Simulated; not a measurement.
# Timings for Si72N97: PBE, HSE06 and more

The system is a supercell of composition Si72N97 with a charge of −1 per cell. A run at the HSE06 level (169 atoms, 1×1×1 shifted k mesh) finished in 67 s, on one NVIDIA GB200 GPU and 8 threads of an Arm Neoverse V2. Every run below took under five minutes.

Cell: 169 atoms, edges of 15.249, 15.249 and 8.731 Å, angles of 90°, 90° and 120°, 10.40 Å³ per atom. Single points with forces, populations and analysis of states, run with an electronic-structure code. Settings: a 1×1×1 shifted k mesh; no spin polarisation; symmetry off.

| Method | Basis | Gap (eV) | Largest force (eV/Å) | Wall time | Hardware |
| --- | --- | --- | --- | --- | --- |
| PBE | PAW, 420 eV | 3.99 | 0.254 | 12 s | 1 × NVIDIA H100 + 4 threads, AMD EPYC 7R13 (Zen 3) |
| r²SCAN | PAW, 500 eV | 4.53 | 0.184 | 18 s | 1 × NVIDIA H100 + 4 threads, AMD EPYC 7R13 (Zen 3) |
| HSE06 | PAW, 420 eV | 5.49 | 0.467 | 67 s | 1 × NVIDIA GB200 + 8 threads, Arm Neoverse V2 |

No ratio to PBE is drawn for r²SCAN or HSE06, since the runs differ in hardware or settings. From PBE to HSE06 the gap goes from 3.99 to 5.49 eV.

The HSE06 run was launched with `dft run in.yaml --threads 8 --pin off --max-ram 118750MiB --runs-dir r --events-out ev --progress --plain --backend cuda --devices 0, --max-vram 170GiB`.

Times are wall-clock times, each measured once on a host shared with other jobs, which makes it rough. Other jobs may have used the GPU too. The program was a development build of December 2026, and later builds may differ in speed. Gaps lie between the cell's highest filled and lowest empty level on the k mesh. The 1×1×1 mesh is coarse, and a denser one would cost more. Results belong to these settings; their convergence is not shown here.
